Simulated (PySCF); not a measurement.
# Timings for C6H12N2Si2: CAM-B3LYP and PBE0

C6H12N2Si2 (SMILES c1ccn(C2C[SiH2]N[SiH2]2)c1) has 22 atoms, and is taken here as neutral and with spin multiplicity 1. An NMR calculation at the PBE0/pcSseg-1 level (244 basis functions) took 1.7 min in PySCF, on 1 thread of an Arm Neoverse N1.

Neighbour distances include: Si–N 1.74 to 1.75 Å, Si–C 1.89 to 1.92 Å, C–N 1.37 to 1.45 Å, C–C 1.38 to 1.54 Å. NMR calculations, computed with PySCF 2.14.0 (with in-house routines). Settings: pcSseg-1 (244 functions); density fitting. Each one ran with 1 thread of an Arm Neoverse N1.
- CAM-B3LYP: 2.3 min; mean C shielding 90.0 ppm, mean H shielding 27.06 ppm, HOMO–LUMO gap 8.46 eV
- PBE0 (continuum solvent, methanol): 1.7 min; mean C shielding 94.5 ppm, mean H shielding 26.75 ppm, HOMO–LUMO gap 6.60 eV

No cost ratio is given, since the runs differ in settings.

Times are wall-clock times, each measured once on a shared host, where other jobs can slow it. The results hold for the settings shown, and need not be converged.
